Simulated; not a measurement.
# The cost of calculations on C2H9AlSi2

C2H9AlSi2 (SMILES [AlH2][CH]1[SiH2]C1[SiH3]) has 14 atoms, and is taken here as neutral and with spin multiplicity 1. A run at the CCSD(T)/def2-TZVPP level (314 basis functions) needed 16 min, on 4 threads of an Arm Neoverse V1.

Neighbour distances include: Si–C 1.84 to 1.88 Å, Al–C 1.92 Å, C–C 1.55 Å, Si–H 1.48 to 1.49 Å. Single points, run with an electronic-structure code. Hardware for each run: 4 threads of an Arm Neoverse V1.

| Method | Basis | Energy (hartree) | Correlation energy (hartree) | HOMO–LUMO gap (eV) | Dipole (D) | Wall time | Notes |
| --- | --- | --- | --- | --- | --- | --- | --- |
| PBE-D4 | def2-TZVPP (314 functions) | −902.49464 | – | 4.01 | 0.59 | 4.2 s | also forces |
| r²SCAN-D4 | def2-TZVPP (314 functions) | −902.91551 | – | 4.52 | 0.58 | 8.0 s | also forces |
| B3LYP-D4 | def2-TZVPP (314 functions) | −903.13743 | – | 5.37 | 0.64 | 9.0 s | also forces |
| PBE0-D4 | def2-TZVPP (314 functions) | −902.59271 | – | 5.78 | – | 6.0 s |  |
| ωB97X-V | def2-TZVPP (314 functions) | −902.89328 | – | 9.82 | – | 14 s |  |
| B2PLYP | def2-TZVPP (314 functions) | −902.60248 | – | – | – | 9.5 s | 17 frozen orbitals |
| MP2 | def2-QZVPP (594 functions) | −901.51109 | −0.71971 | – | – | 44 s | 17 frozen orbitals |
| CCSD(T) | def2-TZVPP (314 functions) | −901.53275 | −0.77027 | – | – | 16 min | 17 frozen orbitals |

On like hardware and at like settings, r²SCAN-D4/def2-TZVPP took about 1.9 times as long as PBE-D4/def2-TZVPP, and B3LYP-D4/def2-TZVPP about 2.2 times. No ratio to PBE-D4/def2-TZVPP is drawn for the other higher levels, since the runs differ in settings.

The CCSD(T)/def2-TZVPP run was launched with `dft run in.yaml --threads 4 --pin off --events-out ev --progress --plain --max-ram 10444MiB`.

Times are wall-clock times, each measured once on a shared host, where other jobs can slow it. The times of the program are those of a development build of December 2026. Unless noted, its times include a search for a lower state from other starts. Results belong to these settings; their convergence is not shown here.
